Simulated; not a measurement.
ScSiH3OClF at 11 levels of theory: results, times and hardware

ScSiH3OClF has 8 atoms, and is taken here as neutral and with spin multiplicity 1. A run at the CCSD(T)/def2-TZVPP level (252 basis functions) finished in 5.5 s, on one NVIDIA H100 GPU and 2 threads of an AMD EPYC 7R13 (Zen 3). Every run below took under a minute.

Neighbour distances include: Sc–Cl 2.31 Å, Sc–Si 3.50 Å, Sc–F 1.83 Å, Sc–O 1.86 Å. Single points, computed with an electronic-structure code.

Method     Basis                       Energy (hartree)  Correlation energy (hartree)  HOMO–LUMO gap (eV)  Dipole (D)  Wall time  Hardware                                            Notes
BLYP-D4    def2-TZVPP (252 functions)  −1687.66699       –                             3.82                –           3.3 s      2 threads, AMD EPYC 7R13 (Zen 3)
revPBE-D4  def2-TZVPP (252 functions)  −1687.36270       –                             4.04                –           3.2 s      2 threads, AMD EPYC 7R13 (Zen 3)
B97M-V     def2-TZVPP (252 functions)  −1687.21094       –                             4.51                –           13 s       2 threads, AMD EPYC 7R13 (Zen 3)
r²SCAN-D4  def2-TZVPP (252 functions)  −1687.49449       –                             4.60                1.49        7.5 s      2 threads, AMD EPYC 7R13 (Zen 3)                    also forces
BHLYP-D4   def2-TZVPP (252 functions)  −1687.58446       –                             8.35                –           6.0 s      2 threads, AMD EPYC 7R13 (Zen 3)
HSE06-D4   def2-TZVPP (252 functions)  −1686.98646       –                             5.53                –           6.5 s      2 threads, AMD EPYC 7R13 (Zen 3)
PBE0-D4    def2-TZVPP (252 functions)  −1687.01698       –                             6.31                –           5.5 s      2 threads, AMD EPYC 7R13 (Zen 3)
B2PLYP     def2-TZVPP (252 functions)  −1687.15188       –                             –                   –           14 s       2 threads, AMD EPYC 7R13 (Zen 3)                    17 frozen orbitals
MP2        def2-QZVPP (437 functions)  −1685.90744       −1.20754                      –                   –           5.0 s      1 × NVIDIA H100 + 2 threads, AMD EPYC 7R13 (Zen 3)  17 frozen orbitals
RPA@PBE    def2-TZVPP (252 functions)  −1686.30075       −1.75157                      –                   –           9.0 s      2 threads, AMD EPYC 7R13 (Zen 3)                    17 frozen orbitals
CCSD(T)    def2-TZVPP (252 functions)  −1685.83249       −1.17697                      –                   –           5.5 s      1 × NVIDIA H100 + 2 threads, AMD EPYC 7R13 (Zen 3)  17 frozen orbitals

On like hardware and at like settings, B97M-V/def2-TZVPP took about 3.9 times as long as BLYP-D4/def2-TZVPP, and PBE0-D4/def2-TZVPP about 1.7 times. No ratio to BLYP-D4/def2-TZVPP is drawn for some of the others, because of different hardware or settings or possibly different loads on the hosts.

The CCSD(T)/def2-TZVPP run was launched with:
    dft run in.yaml --threads 2 --pin off --events-out ev --progress --plain --max-ram 22528MiB --backend cuda --devices 0, --max-vram 18GiB

Times are wall-clock times, each measured once on a shared host, where other jobs can slow it. Other jobs may have used the GPU too. The program was a development build of December 2026, and later builds may differ in speed. Unless noted, its times include a search for a lower state from other starts. The results hold for the settings shown, and need not be converged.
